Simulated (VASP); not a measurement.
# Timings for Au16TeS7: PBE and r²SCAN

The system is a supercell of composition Au16TeS7. A run at the r²SCAN level (24 atoms, 3×3×3 k mesh) took 50 min in VASP, with 1 MPI rank on an AMD EPYC 7R13 (Zen 3).

Cell: 24 atoms, edges of 8.696 Å, angles of 109.5°, 21.09 Å³ per atom. Single points with forces and stress, computed with VASP 6.6.1. Settings: plane waves to 520 eV with PAW (Au, S, Te); a 3×3×3 k mesh; no spin polarisation.
- PBE: 5.9 min with 1 MPI rank on an Intel Xeon 6975P-C (Granite Rapids); gap 1.38 eV, pressure 25.0 GPa, largest force 0.034 eV/Å
- r²SCAN (also field gradients): 50 min with 1 MPI rank on an AMD EPYC 7R13 (Zen 3); gap 1.67 eV, pressure 23.1 GPa, largest force 0.107 eV/Å

No cost ratio is given, since the runs differ in hardware and settings. The gap is 0.29 eV wider with r²SCAN than with PBE. The time of r²SCAN includes a first step with PBE, which took 8.0 min.

Each step of the r²SCAN run was launched with `mpirun -np 1 vasp_std > vasp.out`.

Each time is the wall time of a single run on a host shared with other jobs, which makes it rough. Gaps lie between the cell's highest filled and lowest empty level on the k mesh. The results hold for the settings shown, and need not be converged.
